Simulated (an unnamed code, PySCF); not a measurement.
# What PBE and CCSD(T) cost for CH6O3Si

CH6O3Si has 11 atoms, and is taken here as neutral and with spin multiplicity 1. A run at the CCSD(T)/def2-TZVPP level (250 basis functions) finished in 26 s in the unnamed code, on 8 threads of an Intel Xeon 6975P-C (Granite Rapids).

Neighbour distances: Si–O 1.51 to 1.62 Å, O–H 0.96 Å, C–H 1.09 Å. No bond of normal length joins SiH2O3 and CH4, which come within 2.68 Å. The geometry need not be a minimum. Single points, run with the unnamed code. Each one ran with 8 threads of an Intel Xeon 6975P-C (Granite Rapids).

| Method | Basis | Energy (hartree) | Correlation energy (hartree) | HOMO–LUMO gap (eV) | Wall time | Notes |
| --- | --- | --- | --- | --- | --- | --- |
| LDA | def2-TZVPP (250 functions) | −553.96608 | – | – | 0.55 s |  |
| PBE-D4 | def2-TZVPP (250 functions) | −556.69157 | – | – | 0.85 s |  |
| B97M-V | def2-TZVPP (250 functions) | −556.99100 | – | – | 2.6 s |  |
| r²SCAN-D4 | def2-TZVPP (250 functions) | −556.97502 | – | – | 1.2 s |  |
| HF | STO-3G (35 functions) | −547.96524 | – | – | 0.10 s |  |
| B3LYP-D4 | def2-TZVPP (250 functions) | −557.17105 | – | – | 1.1 s |  |
| PBE0-D4 | def2-TZVPP (250 functions) | −556.71993 | – | 7.45 | 1.1 s |  |
| ωB97M-V | def2-TZVPP (250 functions) | −557.02197 | – | – | 2.2 s |  |
| B2PLYP | def2-TZVPP (250 functions) | −556.83570 | – | – | 1.8 s | 9 frozen orbitals |
| MP2 | def2-QZVPP (478 functions) | −556.26332 | −1.10679 | – | 6.5 s | 9 frozen orbitals |
| RPA@PBE | def2-TZVPP (250 functions) | −556.67938 | −1.61041 | – | 2.3 s | 9 frozen orbitals |
| CCSD(T) | def2-TZVPP (250 functions) | −556.22038 | −1.08666 | – | 26 s | 9 frozen orbitals |

With matching settings and hardware, B2PLYP/def2-TZVPP took about 0.68 times as long as B97M-V/def2-TZVPP, RPA@PBE/def2-TZVPP about 0.90 times and CCSD(T)/def2-TZVPP about 10 times. A ratio under one can come from fewer iterations or a quieter host. No ratio to B97M-V/def2-TZVPP is drawn for MP2/def2-QZVPP, since the runs differ in settings.

Another geometry was used too. Neighbour distances: Si–O 1.66 to 1.67 Å, Si–C 1.85 Å, O–H 0.96 Å, C–H 1.10 Å. NMR calculations, computed with PySCF 2.14.0 (with in-house routines). Settings: pcSseg-2 (271 functions); density fitting. Hardware for each run: 1 thread of an Arm Neoverse V1.

| Method | Mean C shielding (ppm) | Mean H shielding (ppm) | HOMO–LUMO gap (eV) |
| --- | --- | --- | --- |
| PBE | 185.2 | 30.40 | 6.50 |
| PBE0 | 189.3 | 30.39 | 8.89 |

The CCSD(T)/def2-TZVPP run was launched with `dft run in.yaml --threads 8 --pin off --events-out ev --progress --plain --max-ram 19148MiB`.

Times are wall-clock times, each measured once on a shared host, where other jobs can slow it. The unnamed code was a development build of December 2026, and later builds may differ in speed. Unless noted, its times include a search for a lower state from other starts. Results belong to these settings; their convergence is not shown here.
